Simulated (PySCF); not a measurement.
Timings for C4H9FSi: mPW1PW91 and PBE0

C4H9FSi (SMILES C[SiH]1CC(F)C1) has 15 atoms, and is taken here as neutral and with spin multiplicity 1. An NMR calculation at the PBE0/pcSseg-1 level (154 basis functions) needed 15 s in PySCF, on 1 thread of an Arm Neoverse V1.

Neighbour distances include: Si–C 1.90 to 1.92 Å, C–F 1.38 Å, C–C 1.54 Å, Si–H 1.47 Å. NMR calculations, run with PySCF 2.14.0 (with in-house routines). Settings: density fitting. Hardware for each run: 1 thread of an Arm Neoverse V1.

Method    Basis                        Mean C shielding (ppm)  Mean H shielding (ppm)  HOMO–LUMO gap (eV)  Wall time  Notes
PBE0      pcSseg-1 (154 functions)     152.3                   29.61                   8.91                15 s
mPW1PW91  aug-cc-pVDZ (223 functions)  164.1                   29.70                   7.88                26 s       continuum solvent, tetrahydrofuran

No ratio is drawn from the two times, since the runs differ in settings.

Each time is the wall time of a single run on a host shared with other jobs, which makes it rough. Results belong to these settings; their convergence is not shown here.
